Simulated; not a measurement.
# How long does CCSD(T) take for LiBe?

LiBe has 2 atoms, and is taken here with a charge of +1 and with spin multiplicity 3, which need not be its ground state. A run at the CCSD(T)/cc-pVQZ level (110 basis functions) needed 3.4 s, on 1 thread of an AMD EPYC 7B13 (Zen 3). Every run below took under ten seconds.

No bond of normal length joins Li and Be, which come within 3.01 Å. Single points, computed with an electronic-structure code. Hardware for each run: 1 thread of an AMD EPYC 7B13 (Zen 3).

| Method | Basis | Energy (hartree) | Correlation energy (hartree) | Wall time | Notes |
| --- | --- | --- | --- | --- | --- |
| BLYP | cc-pVQZ (110 functions) | −21.88583 | – | 2.6 s | unrestricted |
| PBE | cc-pVQZ (110 functions) | −21.83762 | – | 2.6 s | unrestricted |
| r²SCAN | cc-pVQZ (110 functions) | −21.88660 | – | 4.1 s | unrestricted |
| HF | cc-pVQZ (110 functions) | −21.78423 | – | 0.60 s | unrestricted |
| B3LYP | cc-pVQZ (110 functions) | −21.90493 | – | 1.4 s | unrestricted |
| PBE0 | cc-pVQZ (110 functions) | −21.85076 | – | 1.4 s | unrestricted |
| ωB97M-V | cc-pVQZ (110 functions) | −21.86696 | – | 8.0 s | unrestricted |
| B2PLYP | cc-pVQZ (110 functions) | −21.86128 | – | 2.6 s | 2 frozen orbitals; unrestricted |
| RPA@PBE | cc-pVQZ (110 functions) | −21.83182 | −0.05283 | 4.5 s | 2 frozen orbitals; unrestricted |
| CCSD(T) | cc-pVQZ (110 functions) | −21.78863 | −0.00440 | 3.4 s | 2 frozen orbitals; unrestricted |
| CCSDT | def2-SVPD (24 functions) | −21.76340 | −0.00468 | 0.78 s | no frozen orbitals; restricted open-shell; density fitting |

No ratio to PBE/cc-pVQZ is drawn for the higher levels, because of different settings or searches for a lower state.

The CCSD(T)/cc-pVQZ run was launched with `dft run in.yaml --threads 1 --pin off --events-out ev --progress --plain --max-ram 2393MiB`.

Each time is the wall time of a single run on a host shared with other jobs, which makes it rough. The program was a development build of December 2026, and later builds may differ in speed. Unless noted, its times include a search for a lower state from other starts. Results belong to these settings; their convergence is not shown here.
